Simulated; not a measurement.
# In31BiP32: results and run times by method

The system is a supercell of composition In31BiP32 with a charge of +1 per cell. A run at the HSE06 level (64 atoms, 1×1×1 shifted k mesh) needed 56 s, on one NVIDIA GB200 GPU and 8 threads of an Arm Neoverse V2. Every run below took under a minute.

Cell: 64 atoms, edges of 11.756 Å, angles of 90°, 25.39 Å³ per atom. Single point with forces, populations and analysis of states, computed with an electronic-structure code. Settings: plane waves to 420 eV with PAW; a 1×1×1 shifted k mesh; spin-polarised; symmetry off. HSE06 took 56 s on one NVIDIA GB200 GPU and 8 threads of an Arm Neoverse V2. Result: largest force 0.089 eV/Å.

At one k point in this cell, the results of HSE06 may be off.

Starting cell: 64 atoms, edges of 11.756 Å, angles of 90°, 25.39 Å³ per atom. Its atoms' positions may differ from those above. Relaxation of the atoms, computed with an electronic-structure code. Further output: populations. Settings: plane waves to 420 eV with PAW; a 1×1×1 shifted k mesh; spin-polarised; symmetry off. PBEsol took 5.6 s on one NVIDIA GB200 GPU and 8 threads of an Arm Neoverse V2. Result: gap 0.21 eV, net moment 1.00 μB.

The HSE06 run was launched with `dft run in.yaml --threads 8 --pin off --max-ram 118750MiB --runs-dir r --events-out ev --progress --plain --backend cuda --devices 0, --max-vram 170GiB`.

Times are wall-clock times, each measured once on a shared host, where other jobs can slow it. Other jobs may have used the GPU too. The program was a development build of December 2026, and later builds may differ in speed. With spin, its times can include a search for a lower state. Gaps lie between the cell's highest filled and lowest empty level on the k mesh. Results belong to these settings; their convergence is not shown here.
